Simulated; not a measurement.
# GaSi127: results and run times by method

The system is a supercell of composition GaSi127 with a charge of −1 per cell. A run at the HSE06 level (128 atoms, 1×1×1 shifted k mesh) took 60 s, on one NVIDIA GB200 GPU and 8 threads of an Arm Neoverse V2. Every run below took under five minutes.

Cell: 128 atoms, edges of 15.366 Å, angles of 60°, 20.04 Å³ per atom. Single point with forces, populations and analysis of states, computed with an electronic-structure code. Settings: plane waves to 420 eV with PAW; a 1×1×1 shifted k mesh; no spin polarisation; symmetry off. HSE06 took 60 s on one NVIDIA GB200 GPU and 8 threads of an Arm Neoverse V2. Result: gap 1.35 eV, largest force 0.112 eV/Å.

Starting cell: 128 atoms, edges of 15.366 Å, angles of 60°, 20.04 Å³ per atom. Its atoms' positions may differ from those above. Relaxation of the atoms, run with an electronic-structure code. Further output: populations. Settings: plane waves to 420 eV with PAW; a 1×1×1 shifted k mesh; no spin polarisation; symmetry off. PBEsol took 6.4 s on one NVIDIA GB200 GPU and 8 threads of an Arm Neoverse V2. Result: gap 0.62 eV.

The HSE06 run was launched with `dft run in.yaml --threads 8 --pin off --max-ram 118750MiB --runs-dir r --events-out ev --progress --plain --backend cuda --devices 0, --max-vram 170GiB`.

Each time is the wall time of a single run on a shared host, where other jobs can slow it. Other jobs may have used the GPU too. The times of the program are those of a development build of December 2026. Gaps lie between the cell's highest filled and lowest empty level on the k mesh. Results belong to these settings; their convergence is not shown here.
